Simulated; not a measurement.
# C5H8CuFN2 at 8 levels of theory: results, times and hardware

C5H8CuFN2 has 17 atoms, and is taken here with a charge of +1 and with spin multiplicity 2. A run at the CCSD(T)/def2-TZVPP level (424 basis functions) finished in 5.1 min, on one NVIDIA H100 GPU and 4 threads of an AMD EPYC 7R13 (Zen 3). Every run below took under ten minutes.

Neighbour distances include: Cu–F 1.77 Å, Cu–C 1.86 Å, C–N 1.35 to 1.44 Å, C–C 1.35 Å. Single points, run with an electronic-structure code. Settings: unrestricted. Each run used one NVIDIA H100 GPU and 4 threads of an AMD EPYC 7R13 (Zen 3).

| Method | Basis | Energy (hartree) | Correlation energy (hartree) | Wall time | Notes |
| --- | --- | --- | --- | --- | --- |
| PBE-D4 | def2-TZVPP (424 functions) | −2044.44022 | – | 16 s |  |
| r²SCAN-D4 | def2-TZVPP (424 functions) | −2044.91815 | – | 31 s |  |
| B3LYP-D4 | def2-TZVPP (424 functions) | −2045.20806 | – | 33 s |  |
| PBE0-D4 | def2-TZVPP (424 functions) | −2044.44696 | – | 27 s |  |
| ωB97M-V | def2-TZVPP (424 functions) | −2044.89183 | – | 28 s |  |
| B2PLYP | def2-TZVPP (424 functions) | −2044.52929 | – | 36 s | 17 frozen orbitals |
| MP2 | def2-QZVPP (796 functions) | −2043.31923 | −2.00898 | 31 s | 17 frozen orbitals |
| CCSD(T) | def2-TZVPP (424 functions) | −2043.21326 | −1.96344 | 5.1 min | 17 frozen orbitals |

No ratio to PBE-D4/def2-TZVPP is drawn for the higher levels, because of different settings or searches for a lower state.

The CCSD(T)/def2-TZVPP run was launched with `dft run in.yaml --threads 4 --pin off --events-out ev --progress --plain --max-ram 66560MiB --backend cuda --devices 0, --max-vram 37GiB`.

Each time is the wall time of a single run on a shared host, where other jobs can slow it. Other jobs may have used the GPU too. The program was a development build of December 2026, and later builds may differ in speed. Unless noted, its times include a search for a lower state from other starts. The results hold for the settings shown, and need not be converged.
